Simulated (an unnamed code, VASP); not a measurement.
Timings for Cu2HgSiSe4: PBEsol and r²SCAN

The system is a crystal of composition Cu2HgSiSe4. A relaxation of cell and atoms at the r²SCAN+rVV10 level (8 atoms, 6×6×6 k mesh) needed 2.8 min in the unnamed code, on 2 threads of an AMD EPYC 7R13 (Zen 3).

Starting cell: 8 atoms, space group I-4, edges of 6.885 Å, angles of 131.9°, 131.9° and 70.4°, 22.14 Å³ per atom. Relaxation of cell and atoms, computed with the unnamed code. Settings: plane waves to 500 eV with PAW; a 6×6×6 k mesh; no spin polarisation. r²SCAN+rVV10 took 2.8 min on 2 threads of an AMD EPYC 7R13 (Zen 3). Result: relaxed volume 22.28 Å³/atom, gap 0.47 eV.

The cell is the same as at the start above. Single point with forces, stress and fields on a grid, computed with VASP 6.6.1. Settings: plane waves to 600 eV with PAW (Cu, Hg, Se, Si); a 6×6×6 k mesh; no spin polarisation; PBEsol. Result: gap 0.08 eV, pressure 0.4 GPa, largest force 0.018 eV/Å.

The r²SCAN+rVV10 run was launched with:
    dft run input.yaml --threads 2 --pin off --max-ram 20275MiB --backend cpu --events-out ev --progress --plain --runs-dir out

Times are wall-clock times, each measured once on a shared host, where other jobs can slow it. The times of the unnamed code are those of a development build of December 2026. Gaps are read on the k mesh, which can miss the band edges. The results hold for the settings shown, and need not be converged.
